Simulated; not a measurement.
# C2H4AlCl at 11 levels of theory: results, times and hardware

C2H4AlCl (SMILES [AlH2][CH]=CCl) has 8 atoms, and is taken here as neutral and with spin multiplicity 1. A run at the CCSD(T)/def2-TZVPP level (202 basis functions) finished in 42 s, on 2 threads of an Arm Neoverse V2.

Neighbour distances include: C–Cl 1.73 Å, Al–C 1.94 Å, C–C 1.33 Å, Al–H 1.58 to 1.59 Å. Single points, run with an electronic-structure code. Each run used 2 threads of an Arm Neoverse V2.

| Method | Basis | Energy (hartree) | Correlation energy (hartree) | HOMO–LUMO gap (eV) | Dipole (D) | Wall time | Notes |
| --- | --- | --- | --- | --- | --- | --- | --- |
| LDA | def2-TZVPP (202 functions) | −777.97326 | – | 3.95 | – | 1.2 s |  |
| revPBE-D4 | def2-TZVPP (202 functions) | −781.11967 | – | 4.05 | – | 1.8 s |  |
| B97M-V | def2-TZVPP (202 functions) | −781.09218 | – | 4.39 | – | 9.0 s |  |
| r²SCAN-D4 | def2-TZVPP (202 functions) | −781.15368 | – | 4.46 | 0.56 | 4.6 s | also forces |
| CAM-B3LYP-D4 | def2-TZVPP (202 functions) | −781.23746 | – | 8.12 | – | 3.0 s |  |
| HSE06-D4 | def2-TZVPP (202 functions) | −780.88017 | – | 5.14 | – | 2.8 s |  |
| PBE0-D4 | def2-TZVPP (202 functions) | −780.89900 | – | 5.91 | – | 2.6 s |  |
| PBE-QIDH | def2-TZVPP (202 functions) | −780.70813 | – | – | – | 4.5 s | 12 frozen orbitals |
| MP2 | def2-QZVPP (374 functions) | −780.15597 | −0.63560 | – | – | 14 s | 12 frozen orbitals |
| RPA@PBE | def2-TZVPP (202 functions) | −780.46017 | −1.01033 | – | – | 4.3 s | 12 frozen orbitals |
| CCSD(T) | def2-TZVPP (202 functions) | −780.15902 | −0.66200 | – | – | 42 s | 12 frozen orbitals |

With matching settings and hardware, PBE-QIDH/def2-TZVPP took about 3.8 times as long as LDA/def2-TZVPP, RPA@PBE/def2-TZVPP about 3.5 times and CCSD(T)/def2-TZVPP about 35 times. No ratio to LDA/def2-TZVPP is drawn for r²SCAN-D4/def2-TZVPP or MP2/def2-QZVPP, since the runs differ in settings.

The CCSD(T)/def2-TZVPP run was launched with `dft run in.yaml --threads 2 --pin off --events-out ev --progress --plain --max-ram 4352MiB`.

Each time is the wall time of a single run on a shared host, where other jobs can slow it. The program was a development build of December 2026, and later builds may differ in speed. Unless noted, its times include a search for a lower state from other starts. Results belong to these settings; their convergence is not shown here.
